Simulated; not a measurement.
# Ti6CuN8 at 3 levels of theory: results, times and hardware

The system is a supercell of composition Ti6CuN8. A run at the r²SCAN level (15 atoms, 4×4×4 k mesh) took 14 s, on 4 threads of an AMD EPYC 9R45 (Zen 5). Every run below took under a minute.

Cell: 15 atoms, edges of 6.006 Å, angles of 60°, 10.21 Å³ per atom. Single points with forces, computed with an electronic-structure code. Settings: a 4×4×4 k mesh; no spin polarisation. Hardware for each run: 4 threads of an AMD EPYC 9R45 (Zen 5).
- LDA (plane waves to 420 eV with PAW (an earlier set)): 5.8 s; no gap, largest force 0.372 eV/Å
- PBEsol (plane waves to 420 eV with PAW (an earlier set)): 5.9 s; no gap, largest force 0.155 eV/Å
- r²SCAN (plane waves to 500 eV with PAW (an earlier set)): 14 s; no gap, largest force 0.189 eV/Å

No ratio to LDA is drawn for r²SCAN, since the runs differ in settings.

The r²SCAN run was launched with `dft run input.yaml --threads 4 --pin off --max-ram 9420MiB --backend cpu --events-out ev --progress --plain --runs-dir out`.

Times are wall-clock times, each measured once on a host shared with other jobs, which makes it rough. The program was a development build of December 2026, and later builds may differ in speed. Results belong to these settings; their convergence is not shown here.
